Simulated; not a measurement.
What HF and r²SCAN cost for GaGePH6

GaGePH6 has 9 atoms, and is taken here as neutral and with spin multiplicity 1. A run at the r²SCAN-D4/def2-SVP level (112 basis functions) took 2.7 s, on 2 threads of an Arm Neoverse V2. Every run below took under ten seconds.

Neighbour distances include: Ga–Ge 3.01 Å, Ge–P 2.37 Å, Ga–P 2.42 Å, Ge–H 1.61 Å. Single points, computed with an electronic-structure code. Each run used 2 threads of an Arm Neoverse V2.

Method     Basis                     Energy (hartree)  HOMO–LUMO gap (eV)  Wall time  Notes
r²SCAN-D4  def2-SVP (112 functions)  −4346.13302       3.79                2.7 s      no search from other starts
HF         STO-3G (51 functions)     −4292.99160       –                   0.34 s

No ratio is drawn from the two times, since the runs differ in settings.

The r²SCAN-D4/def2-SVP run was launched with:
    dft run input.yaml --threads 2 --pin off --max-ram 4350MiB --events-out events.jsonl --progress --plain --runs-dir runs

Each time is the wall time of a single run on a host shared with other jobs, which makes it rough. The program was a development build of December 2026, and later builds may differ in speed. Unless noted, its times include a search for a lower state from other starts. The results hold for the settings shown, and need not be converged.
